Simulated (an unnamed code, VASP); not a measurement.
# BaCrO3: results and run times by method

The system is a crystal of composition BaCrO3. A run at the HSE06 level (5 atoms, 3×3×3 k mesh) finished in 79 min in VASP, with 1 MPI rank on an Intel Xeon.

Starting cell: 5 atoms, space group Pm-3m, edges of 4.128 Å, angles of 90°, 14.07 Å³ per atom. Relaxation of cell and atoms, run with the unnamed code. Further output: DOS, Bader charges, populations and fields on a grid. Settings: plane waves to 420 eV with fully relativistic PAW; a 6×6×6 k mesh; noncollinear spin; started from an earlier run; PBEsol+SOC. Result: relaxed volume 11.70 Å³/atom, no gap.

Another cell: 5 atoms, space group Pm-3m, edges of 4.075 Å, angles of 90°, 13.53 Å³ per atom. Single point with populations and fields on a grid, computed with VASP 6.6.1. Settings: plane waves to 520 eV with PAW (Ba_sv, Cr_pv, O); a 3×3×3 k mesh; spin-polarised. HSE06 took 79 min with 1 MPI rank on an Intel Xeon. Result: no gap, pressure −14.3 GPa, net moment 2.00 μB.

The time of HSE06 includes a first step with PBE, which took 17 s.

Each step of the HSE06 run was launched with `mpirun -np 1 vasp_std > vasp.out`.

Times are wall-clock times, each measured once on a shared host, where other jobs can slow it. The 3×3×3 mesh is coarse, and a denser one would cost more. Results belong to these settings; their convergence is not shown here.
